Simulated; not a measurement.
# The cost of calculations on V2Sn

The system is a crystal of composition V2Sn. A relaxation of cell and atoms at the r²SCAN level (6 atoms, 6×6×6 k mesh) took 16 min, on 1 thread of an Intel Xeon at 2.5 GHz (Skylake/Cascade Lake).

Starting cell: 6 atoms, space group I4/mcm, edges of 4.994 Å, angles of 104.5°, 104.5° and 119.9°, 15.57 Å³ per atom. Relaxation of cell and atoms, run with an electronic-structure code. Further output: populations. Settings: plane waves to 500 eV with PAW; a 6×6×6 k mesh; spin-polarised. r²SCAN took 16 min on 1 thread of an Intel Xeon at 2.5 GHz (Skylake/Cascade Lake). Result: relaxed volume 16.96 Å³/atom, no gap.

Starting cell: 6 atoms, space group I4/mcm, edges of 5.017 Å, angles of 104.6°, 104.6° and 119.7°, 15.80 Å³ per atom. Relaxation of cell and atoms, computed with an electronic-structure code. Settings: plane waves to 420 eV with PAW; a 6×6×6 k mesh; no spin polarisation. PBE took 51 s on 1 thread of an Intel Xeon Platinum 8488C (Sapphire Rapids). Result: relaxed volume 17.24 Å³/atom, no gap.

The r²SCAN run was launched with `dft run input.yaml --threads 1 --pin off --max-ram 2560MiB --backend cpu --events-out ev --progress --plain --runs-dir out`.

Each time is the wall time of a single run on a shared host, where other jobs can slow it. The program was a development build of December 2026, and later builds may differ in speed. With spin, its times can include a search for a lower state. Some runs may not have reached the lowest state. Results belong to these settings; their convergence is not shown here.
